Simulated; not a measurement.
The cost of calculations on GaAlO

GaAlO has 3 atoms, and is taken here with a charge of +1 and with spin multiplicity 4, which need not be its ground state. A run at the CCSDT(Q)/cc-pVTZ level (107 basis functions) finished in 30 s, on one NVIDIA H100 GPU and 2 threads of an AMD EPYC 7R13 (Zen 3).

Neighbour distances: Ga–O 1.80 Å, Al–O 1.70 Å. Single points, run with an electronic-structure code. Settings: cc-pVTZ (107 functions); unrestricted.

Method    Energy (hartree)  Correlation energy (hartree)  Wall time  Hardware                                            Notes
BLYP      −2242.29776       –                             13 s       1 × NVIDIA H100 + 2 threads, AMD EPYC 7R13 (Zen 3)
PBE       −2241.71877       –                             6.5 s      1 × NVIDIA H100 + 2 threads, AMD EPYC 7R13 (Zen 3)
r²SCAN    −2242.15662       –                             7.5 s      1 × NVIDIA H100 + 2 threads, AMD EPYC 7R13 (Zen 3)
HF        −2239.82042       –                             12 s       1 thread, AMD EPYC 7R13 (Zen 3)
B3LYP     −2242.28654       –                             8.0 s      1 × NVIDIA H100 + 2 threads, AMD EPYC 7R13 (Zen 3)
PBE0      −2241.77407       –                             8.0 s      1 × NVIDIA H100 + 2 threads, AMD EPYC 7R13 (Zen 3)
ωB97M-V   −2242.07493       –                             11 s       1 × NVIDIA H100 + 2 threads, AMD EPYC 7R13 (Zen 3)
B2PLYP    −2241.65198       –                             7.0 s      1 × NVIDIA H100 + 2 threads, AMD EPYC 7R13 (Zen 3)  20 frozen orbitals
RPA@PBE   −2240.28265       −0.51680                      8.5 s      1 × NVIDIA H100 + 2 threads, AMD EPYC 7R13 (Zen 3)  20 frozen orbitals
CCSD(T)   −2240.13111       −0.31066                      12 s       1 × NVIDIA H100 + 2 threads, AMD EPYC 7R13 (Zen 3)  20 frozen orbitals
CCSDT(Q)  −2240.13320       −0.31275                      30 s       1 × NVIDIA H100 + 2 threads, AMD EPYC 7R13 (Zen 3)  20 frozen orbitals

No ratio to PBE is drawn for the higher levels, because of searches for a lower state. CCSDT(Q) lies 2.09 millihartree below CCSD(T). The T1 diagnostic reaches 0.084, so coupled cluster is less dependable here than usual. A busy host probably lengthened several of these runs.

The CCSDT(Q) run was launched with:
    dft run in.yaml --threads 2 --pin off --events-out ev --progress --plain --max-ram 24576MiB --backend cuda --devices 0, --max-vram 18GiB

Each time is the wall time of a single run on a host shared with other jobs, which makes it rough. Other jobs may have used the GPU too. The times of the program are those of a development build of December 2026. Unless noted, its times include a search for a lower state from other starts. Results belong to these settings; their convergence is not shown here.
